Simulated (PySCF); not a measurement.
# The cost of calculations on C10H16O3

C10H16O3 (SMILES CC1(O)CC(=O)C2(C(C)(C)O)CC12) has 29 atoms, and is taken here as neutral and with spin multiplicity 1. An NMR calculation at the B3LYP/pcSseg-1 level (301 basis functions) needed 6.1 min in PySCF, on 1 thread of an AMD EPYC 9R14 (Zen 4).

Neighbour distances: C–O 1.21 to 1.42 Å, C–C 1.49 to 1.54 Å, O–H 0.96 Å, C–H 1.08 to 1.09 Å. NMR calculations, run with PySCF 2.14.0 (with in-house routines). Settings: pcSseg-1 (301 functions); density fitting. Hardware for each run: 1 thread of an AMD EPYC 9R14 (Zen 4).

| Method | Mean C shielding (ppm) | Mean H shielding (ppm) | HOMO–LUMO gap (eV) | Wall time |
| --- | --- | --- | --- | --- |
| PBE | 119.0 | 30.15 | 3.90 | 4.1 min |
| B3LYP | 118.8 | 30.36 | 6.05 | 6.1 min |
| PBE0 | 125.0 | 30.25 | 6.53 | 2.6 min |

No ratio to PBE is drawn for B3LYP or PBE0, because of possibly different loads on the hosts. A busy host probably lengthened the runs of PBE, B3LYP and PBE0.

Times are wall-clock times, each measured once on a host shared with other jobs, which makes it rough. The results hold for the settings shown, and need not be converged.
